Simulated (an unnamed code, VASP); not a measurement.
# GaBSb2 at 3 levels of theory: results, times and hardware

The system is a crystal of composition GaBSb2. A run at the HSE06 level (4 atoms, 4×4×4 k mesh) finished in 43 min in VASP, with 1 MPI rank on an Intel Xeon.

Cell: 4 atoms, space group P-4m2, edges of 3.994, 3.994 and 5.800 Å, angles of 90°, 23.13 Å³ per atom. Single points with forces and stress, run with VASP 6.6.1. Settings: plane waves to 520 eV with PAW (B, Ga_d, Sb); no spin polarisation.
- PBE (6×6×4 mesh): 72 s with 1 MPI rank on an Intel Xeon Platinum 8259CL (Cascade Lake); no gap, pressure 1.8 GPa, largest force 0.213 eV/Å
- r²SCAN (6×6×4 mesh): 4.7 min with 1 MPI rank on an Intel Xeon Platinum 8259CL (Cascade Lake); no gap, pressure 0.2 GPa, largest force 0.017 eV/Å
- HSE06 (4×4×4 mesh; also fields on a grid): 43 min with 1 MPI rank on an Intel Xeon; gap 0.39 eV, pressure −0.9 GPa, largest force 0.105 eV/Å

With matching settings and hardware, r²SCAN took about 3.9 times as long as PBE. No ratio to PBE is drawn for HSE06, since the runs differ in hardware and settings. The times of r²SCAN and HSE06 include a first step with PBE, which took 79 s and 17 s.

Starting cell: 4 atoms, space group P-4m2, edges of 3.995, 3.995 and 5.804 Å, angles of 90°, 23.16 Å³ per atom. Relaxation of cell and atoms, computed with the unnamed code. Settings: plane waves to 500 eV with PAW; a 10×10×8 k mesh; no spin polarisation; r²SCAN. Result: relaxed volume 23.14 Å³/atom, no gap.

Each step of the HSE06 run was launched with `mpirun -np 1 vasp_std > vasp.out`.

Times are wall-clock times, each measured once on a host shared with other jobs, which makes it rough. Gaps are read on the k mesh, which can miss the band edges. The results hold for the settings shown, and need not be converged.
